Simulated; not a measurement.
The cost of calculations on CH2AlSi

CH2AlSi (SMILES [C]#[Si][AlH2]) has 5 atoms, and is taken here as neutral and with spin multiplicity 2. A geometry optimisation at the PBE0-D4/def2-TZVP level (117 basis functions) finished in 2.4 min, on 2 threads of an Arm Neoverse V1. Every run below took under five minutes.

Neighbour distances: Al–Si 2.42 Å, Si–C 1.73 Å, Al–H 1.58 Å. Single points, run with an electronic-structure code. Settings: unrestricted. Hardware for each run: 1 thread of an Arm Neoverse V1.

Method     Basis                    Energy (hartree)  Wall time  Notes
r²SCAN-D4  def2-SVP (60 functions)  −570.70968        8.1 s      no search from other starts
HF         STO-3G (25 functions)    −562.93777        0.83 s

No ratio is drawn from the two times, since the runs differ in settings. ⟨S²⟩ of the unrestricted determinant reaches 2.29, against 0.75 for a pure spin state.

Neighbour distances at the start: Al–Si 2.42 Å, Si–C 1.73 Å, Al–H 1.58 Å. Geometry optimisation, run with an electronic-structure code. Settings: def2-TZVP (117 functions); unrestricted. PBE0-D4 took 2.4 min on 2 threads of an Arm Neoverse V1. Result: energy −570.82988 hartree, dipole 0.83 D.

The PBE0-D4/def2-TZVP run was launched with:
    dft run in.yaml --threads 2 --pin off --events-out ev --progress --plain --max-ram 4352MiB

Each time is the wall time of a single run on a shared host, where other jobs can slow it. The times of the program are those of a development build of December 2026. Unless noted, its times include a search for a lower state from other starts. Results belong to these settings; their convergence is not shown here.
